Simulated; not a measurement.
# Timings for TiSiH3: PBE, CCSDT(Q) and more

TiSiH3 has 5 atoms, and is taken here as neutral and with spin multiplicity 6, which need not be its ground state. A run at the CCSDT(Q)/def2-SVP level (64 basis functions) needed 3.3 min, on 1 thread of an Arm Neoverse V1. Every run below took under five minutes.

Neighbour distances: Ti–Si 2.63 Å, Si–H 1.50 Å. Single points, run with an electronic-structure code.

| Method | Basis | Energy (hartree) | Correlation energy (hartree) | Wall time | Hardware | Notes |
| --- | --- | --- | --- | --- | --- | --- |
| PBE | def2-SVP (64 functions) | −1139.96835 | – | 68 s | 1 thread, Arm Neoverse V1 | unrestricted |
| r²SCAN | def2-SVP (64 functions) | −1140.30390 | – | 2.9 min | 1 thread, Arm Neoverse V1 | unrestricted |
| HF | def2-SVP (64 functions) | −1138.76902 | – | 11 s | 1 thread, Arm Neoverse V1 | unrestricted |
| B3LYP | def2-SVP (64 functions) | −1140.38870 | – | 34 s | 1 thread, Arm Neoverse V1 | unrestricted |
| PBE0 | def2-SVP (64 functions) | −1140.02979 | – | 35 s | 1 thread, Arm Neoverse V1 | unrestricted |
| ωB97M-V | def2-SVP (64 functions) | −1140.24921 | – | 4.8 min | 1 thread, Arm Neoverse V1 | unrestricted |
| B2PLYP | def2-SVP (64 functions) | −1139.95133 | – | 44 s | 1 thread, Arm Neoverse V1 | 14 frozen orbitals; unrestricted |
| MP2 | def2-SVP (64 functions) | −1143.12973 | −0.12462 | 15 s | 1 thread, Arm Neoverse V1 | 14 frozen orbitals; unrestricted; density fitting; scalar-relativistic |
| RPA@PBE | def2-SVP (64 functions) | −1139.06364 | −0.33366 | 2.2 min | 1 thread, Arm Neoverse V1 | 14 frozen orbitals; unrestricted |
| SC-NEVPT2(11,11) | def2-SVP (64 functions) | −1138.88668 | – | 46 s | 1 thread, Arm Neoverse V1 | frozen core; restricted open-shell |
| CCSD(T) | def2-SVP (64 functions) | −1138.93367 | −0.16465 | 76 s | 1 thread, Arm Neoverse V1 | 14 frozen orbitals; unrestricted |
| CCSD(T) | def2-TZVPP (148 functions) | −1139.19876 | −0.20572 | 30 s | 1 × NVIDIA H100 + 2 threads, AMD EPYC 7R13 (Zen 3) | 14 frozen orbitals; unrestricted; also forces |
| CCSDT(Q) | def2-SVP (64 functions) | −1138.93519 | −0.16617 | 3.3 min | 1 thread, Arm Neoverse V1 | 14 frozen orbitals; unrestricted |

No ratio to PBE/def2-SVP is drawn for the higher levels, because of different hardware or settings or searches for a lower state. CCSDT(Q)/def2-SVP lies 1.52 millihartree below CCSD(T)/def2-SVP.

The CCSDT(Q)/def2-SVP run was launched with `dft run in.yaml --threads 1 --pin off --events-out ev --progress --plain --max-ram 2393MiB`.

Times are wall-clock times, each measured once on a host shared with other jobs, which makes it rough. Other jobs may have used the GPU too. The times of the program are those of a development build of December 2026. Unless noted, its times include a search for a lower state from other starts. The results hold for the settings shown, and need not be converged.
